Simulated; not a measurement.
# How long does MP2 take for C12H10F2W?

C12H10F2W has 25 atoms, and is taken here as neutral and with spin multiplicity 3, which need not be its ground state. A run at the MP2/def2-SVP level (278 basis functions) finished in 38 s, on 4 threads of an Arm Neoverse V2, building on an earlier run. Every run below took under a minute.

Neighbour distances: W–C 2.24 to 2.36 Å, C–F 1.34 Å, C–C 1.41 to 1.46 Å, C–H 1.09 Å. Single points, computed with an electronic-structure code. Settings: def2-SVP (278 functions); unrestricted; no search from other starts; core potential; started from an earlier run. Each run used 4 threads of an Arm Neoverse V2.

| Method | Energy (hartree) | Correlation energy (hartree) | Wall time | Notes |
| --- | --- | --- | --- | --- |
| PBE-D4 | −728.83934 | – | 14 s |  |
| r²SCAN-D4 | −729.22540 | – | 33 s |  |
| PBE0-D4 | −728.82378 | – | 48 s |  |
| MP2 | −727.21460 | −2.35049 | 38 s | 14 frozen orbitals |

No ratio to PBE-D4 is drawn for r²SCAN-D4, PBE0-D4 or MP2, because of a start from an earlier run.

The MP2 run was launched with `dft run in.yaml --threads 4 --pin off --events-out ev --progress --plain --max-ram 6963MiB`.

Each time is the wall time of a single run on a shared host, where other jobs can slow it. The times of the program are those of a development build of December 2026. The results hold for the settings shown, and need not be converged.
